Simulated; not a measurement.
C3HO: results and run times by method

C3HO has 5 atoms, and is taken here with a charge of +1 and with spin multiplicity 1. A run at the r²SCAN-D4/def2-SVP level (61 basis functions) needed 31 s, on 2 threads of an Intel Xeon at 2.5 GHz (Skylake/Cascade Lake). Every run below took under a minute.

Neighbour distances: C–O 1.11 Å, C–C 1.17 Å, C–H 1.15 Å. No bond of normal length joins CO and C2H, which come within 1.50 Å. Single points, computed with an electronic-structure code. Hardware for each run: 2 threads of an Intel Xeon at 2.5 GHz (Skylake/Cascade Lake).

Method     Basis                    Energy (hartree)  Wall time  Notes
r²SCAN-D4  def2-SVP (61 functions)  −189.15560        31 s       no search from other starts
HF         STO-3G (21 functions)    −185.94889        1.4 s

No cost ratio is given, since the runs differ in settings.

The r²SCAN-D4/def2-SVP run was launched with:
    dft run input.yaml --threads 2 --pin off --max-ram 4350MiB --events-out events.jsonl --progress --plain --runs-dir runs

Each time is the wall time of a single run on a shared host, where other jobs can slow it. The times of the program are those of a development build of December 2026. Unless noted, its times include a search for a lower state from other starts. Results belong to these settings; their convergence is not shown here.
